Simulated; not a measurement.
# The cost of calculations on LiBeB3H4

LiBeB3H4 has 9 atoms, and is taken here as neutral and with spin multiplicity 1. A run at the r²SCAN-D4/def2-SVP level (80 basis functions) finished in 1.3 s, on 2 threads of an Arm Neoverse V2. Every run below took under ten seconds.

Neighbour distances: B–B 1.48 to 1.76 Å, Li–B 2.12 to 2.29 Å, B–H 1.18 to 1.19 Å. No bond of normal length joins LiB3H4 and Be, which come within 5.71 Å. Single points, computed with an electronic-structure code. Hardware for each run: 2 threads of an Arm Neoverse V2.
- r²SCAN-D4 (def2-SVP, 80 functions; no search from other starts): 1.3 s; energy −98.91966 hartree
- HF (STO-3G, 29 functions): 0.08 s; energy −97.01236 hartree

No cost ratio is given, since the runs differ in settings.

The r²SCAN-D4/def2-SVP run was launched with `dft run input.yaml --threads 2 --pin off --max-ram 4350MiB --events-out events.jsonl --progress --plain --runs-dir runs`.

Times are wall-clock times, each measured once on a shared host, where other jobs can slow it. The times of the program are those of a development build of December 2026. Unless noted, its times include a search for a lower state from other starts. Results belong to these settings; their convergence is not shown here.
